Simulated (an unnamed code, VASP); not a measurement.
# The cost of calculations on TaIn

The system is a crystal of composition TaIn. A relaxation of cell and atoms at the r²SCAN level (2 atoms, 18×18×12 k mesh) took 2.7 min in the unnamed code, on 1 thread of an Intel Xeon Platinum 8375C (Ice Lake).

Starting cell: 2 atoms, space group P4/mmm, edges of 2.913, 2.913 and 4.548 Å, angles of 90°, 19.30 Å³ per atom. Relaxation of cell and atoms, run with the unnamed code. Settings: plane waves to 500 eV with PAW; an 18×18×12 k mesh; no spin polarisation. r²SCAN took 2.7 min on 1 thread of an Intel Xeon Platinum 8375C (Ice Lake). Result: relaxed volume 19.35 Å³/atom, no gap.

Starting cell: 2 atoms, space group P4/mmm, edges of 3.050, 3.050 and 4.320 Å, angles of 90°, 20.09 Å³ per atom. Relaxation of cell and atoms, computed with VASP 6.6.1. Settings: plane waves to 520 eV with PAW (In_d, Ta_pv); a 7×7×5 k mesh; no spin polarisation; PBE. Result: relaxed volume 19.80 Å³/atom, no gap.

The r²SCAN run was launched with `dft run input.yaml --threads 1 --pin off --max-ram 2560MiB --backend cpu --events-out ev --progress --plain --runs-dir out`.

Times are wall-clock times, each measured once on a shared host, where other jobs can slow it. The unnamed code was a development build of December 2026, and later builds may differ in speed. Results belong to these settings; their convergence is not shown here.
